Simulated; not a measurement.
Timings for C5H9AlO2: HF and r²SCAN

C5H9AlO2 (SMILES C=CC1C[O][AlH][O]C1) has 17 atoms, and is taken here as neutral and with spin multiplicity 1. A run at the r²SCAN-D4/def2-SVP level (161 basis functions) took 2.6 s, on 4 threads of an Arm Neoverse V1. Every run below took under ten seconds.

Neighbour distances include: Al–O 1.69 Å, C–O 1.41 Å, C–C 1.32 to 1.55 Å, Al–H 1.49 Å. Single points, computed with an electronic-structure code. Each one ran with 4 threads of an Arm Neoverse V1.

Method     Basis                     Energy (hartree)  Wall time  Notes
r²SCAN-D4  def2-SVP (161 functions)  −588.32179        2.6 s      no search from other starts
HF         STO-3G (53 functions)     −579.03222        0.26 s

No cost ratio is given, since the runs differ in settings.

The r²SCAN-D4/def2-SVP run was launched with:
    dft run input.yaml --threads 4 --pin off --max-ram 7830MiB --events-out events.jsonl --progress --plain --runs-dir runs

Times are wall-clock times, each measured once on a shared host, where other jobs can slow it. The program was a development build of December 2026, and later builds may differ in speed. Unless noted, its times include a search for a lower state from other starts. Results belong to these settings; their convergence is not shown here.
